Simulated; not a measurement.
# The cost of calculations on HSOF

HSOF (SMILES O=[SH]F) has 4 atoms, and is taken here as neutral and with spin multiplicity 1. A run at the CCSD(T)/def2-TZVPP level (118 basis functions) took 20 s, on 1 thread of an Intel Xeon Platinum 8259CL (Cascade Lake). Every run below took under a minute.

Neighbour distances: S–F 1.65 Å, S–O 1.46 Å, S–H 1.40 Å. Single points, run with an electronic-structure code. Hardware for each run: 1 thread of an Intel Xeon Platinum 8259CL (Cascade Lake).
- PBE0 (def2-TZVPD, 135 functions; also forces): 3.6 s; energy −573.60226 hartree, HOMO–LUMO gap 6.80 eV, dipole 2.45 D
- CCSD(T) (def2-TZVPP, 118 functions; 7 frozen orbitals): 20 s; energy −573.16001 hartree, correlation energy −0.71613 hartree

No ratio is drawn from the two times, since the runs differ in settings.

Another geometry was used too. Neighbour distances: S–F 1.68 Å, S–O 1.43 Å, S–H 1.45 Å. Single point, run with an electronic-structure code. Settings: def2-SVP (51 functions); no search from other starts. r²SCAN-D4 took 2.0 s on 1 thread of an Intel Xeon at 2.5 GHz (Skylake/Cascade Lake). Result: energy −573.41534 hartree.

The CCSD(T)/def2-TZVPP run was launched with `dft run input.yaml --threads 1 --pin off --max-ram 2610MiB --events-out events.jsonl --progress --plain --runs-dir runs`.

Times are wall-clock times, each measured once on a shared host, where other jobs can slow it. The times of the program are those of a development build of December 2026. Unless noted, its times include a search for a lower state from other starts. The results hold for the settings shown, and need not be converged.
